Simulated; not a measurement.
# Timings for CH5B2: r²SCAN, CCSD(T) and more

CH5B2 (SMILES BC=[BH2-]) has 8 atoms, and is taken here with a charge of −1 and with spin multiplicity 1. A run at the CCSD(T)/def2-SVPD level (100 basis functions) finished in 3.3 s, on 2 threads of an Arm Neoverse V1. Every run below took under ten seconds.

Neighbour distances: B–C 1.49 Å, C–H 1.10 Å, B–H 1.23 Å. Single points, computed with an electronic-structure code. Hardware for each run: 2 threads of an Arm Neoverse V1.

| Method | Basis | Energy (hartree) | Correlation energy (hartree) | HOMO–LUMO gap (eV) | Wall time | Notes |
| --- | --- | --- | --- | --- | --- | --- |
| PBE0 | def2-TZVPD (156 functions) | −90.71587 | – | 4.98 | 2.1 s | also forces |
| MP2 | def2-TZVPPD (196 functions) | −90.55952 | −0.40186 | – | 1.9 s | 3 frozen orbitals |
| CCSD(T) | def2-SVPD (100 functions) | −90.46117 | −0.40074 | – | 3.3 s | 3 frozen orbitals |

No ratio to PBE0/def2-TZVPD is drawn for MP2/def2-TZVPPD or CCSD(T)/def2-SVPD, since the runs differ in settings.

Another geometry was used too. Neighbour distances: B–C 1.48 Å, C–H 1.10 Å, B–H 1.20 to 1.21 Å. Single point, run with an electronic-structure code. Settings: def2-SVPD (100 functions); no search from other starts. r²SCAN-D4 took 1.1 s on 2 threads of an Arm Neoverse V1. Result: energy −90.68199 hartree.

The CCSD(T)/def2-SVPD run was launched with `dft run input.yaml --threads 2 --pin off --max-ram 4350MiB --events-out events.jsonl --progress --plain --runs-dir runs`.

Times are wall-clock times, each measured once on a host shared with other jobs, which makes it rough. The program was a development build of December 2026, and later builds may differ in speed. Unless noted, its times include a search for a lower state from other starts. The results hold for the settings shown, and need not be converged.
